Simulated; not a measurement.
# What PBEsol and PBE0 cost for Si16N15O8

The system is a supercell of composition Si16N15O8 with a charge of +1 per cell. A run at the PBE0 level (39 atoms, 1×1×1 shifted k mesh) took 42 s, on 8 threads of an Arm Neoverse N1, building on an earlier run. Every run below took under a minute.

Cell: 39 atoms, edges of 7.355, 10.161 and 10.489 Å, angles of 41.7°, 66.8° and 71.5°, 12.28 Å³ per atom. Single points with forces, run with an electronic-structure code. Settings: plane waves to 420 eV with PAW (an earlier set); a 1×1×1 shifted k mesh; no spin polarisation. Hardware for each run: 8 threads of an Arm Neoverse N1.
- PBEsol: 5.4 s; gap 2.38 eV, largest force 1.592 eV/Å
- PBE0 (started from an earlier run): 42 s; gap 4.46 eV, largest force 1.753 eV/Å

No cost ratio is given, since the runs differ in settings. From PBEsol to PBE0 the gap goes from 2.38 to 4.46 eV. The forces show that the atoms are well away from equilibrium.

The PBE0 run was launched with `dft run input.yaml --threads 8 --pin off --max-ram 18841MiB --backend cpu --events-out ev --progress --plain --runs-dir out`.

Times are wall-clock times, each measured once on a host shared with other jobs, which makes it rough. The program was a development build of December 2026, and later builds may differ in speed. Gaps lie between the cell's highest filled and lowest empty level on the k mesh. The 1×1×1 mesh is coarse, and a denser one would cost more. Results belong to these settings; their convergence is not shown here.
